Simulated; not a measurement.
# The cost of calculations on TaNH5OCl3

TaNH5OCl3 has 11 atoms, and is taken here as neutral and with spin multiplicity 1. A geometry optimisation at the PBE0-D4/def2-SVP level (139 basis functions) took 1.7 min, on 4 threads of an Arm Neoverse V1. Every run below took under five minutes.

Neighbour distances at the start include: Ta–Cl 2.32 to 2.34 Å, Ta–O 1.85 Å, Ta–N 2.09 Å, O–H 0.96 Å. No bond of normal length joins TaNH3OCl3 and H2, which come within 2.27 Å. Geometry optimisation, computed with an electronic-structure code. Settings: def2-SVP (139 functions); core potential. PBE0-D4 took 1.7 min on 4 threads of an Arm Neoverse V1. Result: energy −1569.71590 hartree, dipole 3.49 D.

Neighbour distances at the start include: Ta–Cl 2.30 to 2.36 Å, Ta–O 1.97 Å, Ta–N 1.99 Å, O–H 0.97 Å. No bond of normal length joins TaNH3OCl3 and H2, which come within 2.21 Å. Geometry optimisation, computed with an electronic-structure code. Settings: def2-SVP (139 functions); core potential. PBE-D4 took 76 s on 4 threads of an Arm Neoverse V2. Result: energy −1569.65384 hartree, dipole 4.61 D.

The PBE0-D4 run was launched with `dft run input.yaml --threads 4 --pin off --max-ram 5120MiB --backend cpu --events-out ev --progress --plain --runs-dir out`.

Each time is the wall time of a single run on a shared host, where other jobs can slow it. The times of the program are those of a development build of December 2026. Unless noted, its times include a search for a lower state from other starts. The results hold for the settings shown, and need not be converged.
